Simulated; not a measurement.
# What PBE and CCSD(T) cost for CH6AlFSi2

CH6AlFSi2 (SMILES [F][Al]1[SiH2]C[SiH2]1) has 11 atoms, and is taken here as neutral and with spin multiplicity 1. A run at the CCSD(T)/def2-TZVPP level (272 basis functions) took 2.9 min, on 4 threads of an Arm Neoverse V1.

Neighbour distances include: Al–Si 2.45 Å, Al–F 1.65 Å, Si–C 1.91 Å, Si–H 1.49 Å. Single points, computed with an electronic-structure code. Each one ran with 4 threads of an Arm Neoverse V1.

| Method | Basis | Energy (hartree) | Correlation energy (hartree) | HOMO–LUMO gap (eV) | Dipole (D) | Wall time | Notes |
| --- | --- | --- | --- | --- | --- | --- | --- |
| PBE-D4 | def2-TZVPP (272 functions) | −962.54200 | – | 2.81 | 1.30 | 3.2 s | also forces |
| r²SCAN-D4 | def2-TZVPP (272 functions) | −962.97868 | – | 3.14 | 1.25 | 6.5 s | also forces |
| B3LYP-D4 | def2-TZVPP (272 functions) | −963.20587 | – | 4.20 | 1.19 | 6.5 s | also forces |
| PBE0-D4 | def2-TZVPP (272 functions) | −962.62877 | – | 4.51 | – | 4.0 s |  |
| ωB97X-V | def2-TZVPP (272 functions) | −962.94592 | – | 8.59 | – | 11 s |  |
| B2PLYP | def2-TZVPP (272 functions) | −962.66958 | – | – | – | 7.0 s | 17 frozen orbitals |
| MP2 | def2-QZVPP (504 functions) | −961.55951 | −0.79825 | – | – | 28 s | 17 frozen orbitals |
| CCSD(T) | def2-TZVPP (272 functions) | −961.55199 | −0.82178 | – | – | 2.9 min | 17 frozen orbitals |

On like hardware and at like settings, r²SCAN-D4/def2-TZVPP took about 2.1 times as long as PBE-D4/def2-TZVPP, and B3LYP-D4/def2-TZVPP about 2.1 times. No ratio to PBE-D4/def2-TZVPP is drawn for the other higher levels, since the runs differ in settings.

The CCSD(T)/def2-TZVPP run was launched with `dft run in.yaml --threads 4 --pin off --events-out ev --progress --plain --max-ram 10444MiB`.

Times are wall-clock times, each measured once on a shared host, where other jobs can slow it. The times of the program are those of a development build of December 2026. Unless noted, its times include a search for a lower state from other starts. The results hold for the settings shown, and need not be converged.
